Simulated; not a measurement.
# How long does HSE06 take for La16O23?

The system is a supercell of composition La16O23 with a charge of +2 per cell. A run at the HSE06 level (39 atoms, 1×1×1 shifted k mesh) finished in 26 s, on one NVIDIA H100 GPU and 2 threads of an AMD EPYC 7R13 (Zen 3).

Cell: 39 atoms, edges of 7.881, 7.881 and 12.376 Å, angles of 90°, 90° and 120°, 17.07 Å³ per atom. Single points with forces, computed with an electronic-structure code. Settings: no spin polarisation. Each run used one NVIDIA H100 GPU and 2 threads of an AMD EPYC 7R13 (Zen 3).

| Method | Basis | k mesh | Gap (eV) | Largest force (eV/Å) | Wall time |
| --- | --- | --- | --- | --- | --- |
| LDA | PAW (an earlier set), 420 eV | 1×1×1 shifted | 2.64 | 0.288 | 3.9 s |
| PBE | PAW (an earlier set), 420 eV | 2×2×2 shifted | 2.60 | 0.187 | 4.8 s |
| r²SCAN | PAW (an earlier set), 500 eV | 1×1×1 shifted | 3.00 | 0.047 | 3.8 s |
| HSE06 | PAW (an earlier set), 420 eV | 1×1×1 shifted | 3.98 | 0.277 | 26 s |

No ratio to PBE is drawn for r²SCAN or HSE06, since the runs differ in settings. From LDA to HSE06 the gap goes from 2.64 to 3.98 eV.

Times are wall-clock times, each measured once on a host shared with other jobs, which makes it rough. Other jobs may have used the GPU too. The program was a development build of December 2026, and later builds may differ in speed. Gaps lie between the cell's highest filled and lowest empty level on the k mesh. The 1×1×1 mesh is coarse, and a denser one would cost more. Results belong to these settings; their convergence is not shown here.
